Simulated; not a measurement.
# How long does r²SCAN take for Rb2MnS2?

The system is a crystal of composition Rb2MnS2. A run at the r²SCAN level (5 atoms, 6×6×4 k mesh) took 91 s, on 1 thread of an Arm Neoverse V1. Every run below took under five minutes.

Starting cell: 5 atoms, space group P-3m1, edges of 5.579, 5.579 and 10.114 Å, angles of 90°, 90° and 120°, 54.52 Å³ per atom. Relaxation of cell and atoms, run with an electronic-structure code. Further output: populations. Settings: plane waves to 420 eV with PAW; a 6×6×4 k mesh; spin-polarised. PBE took 1.8 min on 3 threads of an Arm Neoverse V1. Result: relaxed volume 57.10 Å³/atom, gap 0.60 eV, net moment 5.00 μB.

The cell is the same as at the start above. Single point with forces, stress and populations, run with an electronic-structure code. Settings: plane waves to 500 eV with PAW; a 6×6×4 k mesh; spin-polarised. r²SCAN took 91 s on 1 thread of an Arm Neoverse V1. Result: gap 1.23 eV, pressure 0.0 GPa, largest force 0.041 eV/Å, net moment 5.00 μB.

The r²SCAN run was launched with `dft run input.yaml --threads 1 --pin off --max-ram 2560MiB --backend cpu --events-out ev --progress --plain --runs-dir out`.

Times are wall-clock times, each measured once on a host shared with other jobs, which makes it rough. The times of the program are those of a development build of December 2026. With spin, its times can include a search for a lower state. Gaps are read on the k mesh, which can miss the band edges. Some runs may not have reached the lowest state. Results belong to these settings; their convergence is not shown here.
